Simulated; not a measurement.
How long does HSE06 take for BSi12O24?

The system is a supercell of composition BSi12O24. A run at the HSE06 level (37 atoms, 1×1×1 shifted k mesh) finished in 39 s, on one NVIDIA H100 GPU and 2 threads of an AMD EPYC 7R13 (Zen 3), building on an earlier run.

Cell: 37 atoms, edges of 7.453, 7.453 and 10.037 Å, angles of 70.3°, 70.3° and 71.3°, 12.99 Å³ per atom. Single points with forces, run with an electronic-structure code. Settings: spin-polarised; total moment held. Each one ran with one NVIDIA H100 GPU and 2 threads of an AMD EPYC 7R13 (Zen 3).

Method  Basis        k mesh         Gap (eV)  Largest force (eV/Å)  Net moment (μB)  Wall time  Notes
LDA     PAW, 420 eV  1×1×1 shifted  1.16      0.455                 1.00             16 s
PBE     PAW, 420 eV  2×2×2 shifted  1.65      0.042                 1.00             18 s       started from an earlier run; also populations, field gradients and analysis of states
r²SCAN  PAW, 500 eV  1×1×1 shifted  2.52      0.437                 1.00             21 s
HSE06   PAW, 420 eV  1×1×1 shifted  3.17      0.577                 1.00             39 s       started from an earlier run; also populations, field gradients and analysis of states

No ratio to PBE is drawn for r²SCAN or HSE06, since the runs differ in settings. From LDA to HSE06 the gap goes from 1.16 to 3.17 eV.

Each time is the wall time of a single run on a shared host, where other jobs can slow it. Other jobs may have used the GPU too. The times of the program are those of a development build of December 2026. With spin, its times can include a search for a lower state. Gaps lie between the cell's highest filled and lowest empty level on the k mesh. The 1×1×1 mesh is coarse, and a denser one would cost more. Results belong to these settings; their convergence is not shown here.
